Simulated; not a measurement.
# What HF and BHLYP cost for PHF

PHF has 3 atoms, and is taken here as neutral and with spin multiplicity 4, which need not be its ground state. A run at the BHLYP-D4/aug-cc-pVTZ level (119 basis functions) took 14 s, on 1 thread of an Arm Neoverse V1.

Neighbour distances: P–H 1.42 Å. No bond of normal length joins PH and F, which come within 2.18 Å. Single point with forces, run with an electronic-structure code. Settings: aug-cc-pVTZ (119 functions); unrestricted. BHLYP-D4 took 14 s on 1 thread of an Arm Neoverse V1. Result: energy −441.63447 hartree, dipole 0.23 D.

Another geometry was used too. Neighbour distances: P–H 1.65 Å. No bond of normal length joins PH and F, which come within 2.20 Å. Single point with forces, computed with an electronic-structure code. Settings: aug-cc-pVTZ (119 functions); unrestricted. HF took 14 s on 1 thread of an Arm Neoverse N1. Result: energy −440.68663 hartree, dipole 0.08 D.

The BHLYP-D4 run was launched with `dft run input.yaml --threads 1 --pin off --max-ram 2560MiB --backend cpu --events-out ev --progress --plain --runs-dir out`.

Each time is the wall time of a single run on a host shared with other jobs, which makes it rough. The program was a development build of December 2026, and later builds may differ in speed. Unless noted, its times include a search for a lower state from other starts. Results belong to these settings; their convergence is not shown here.
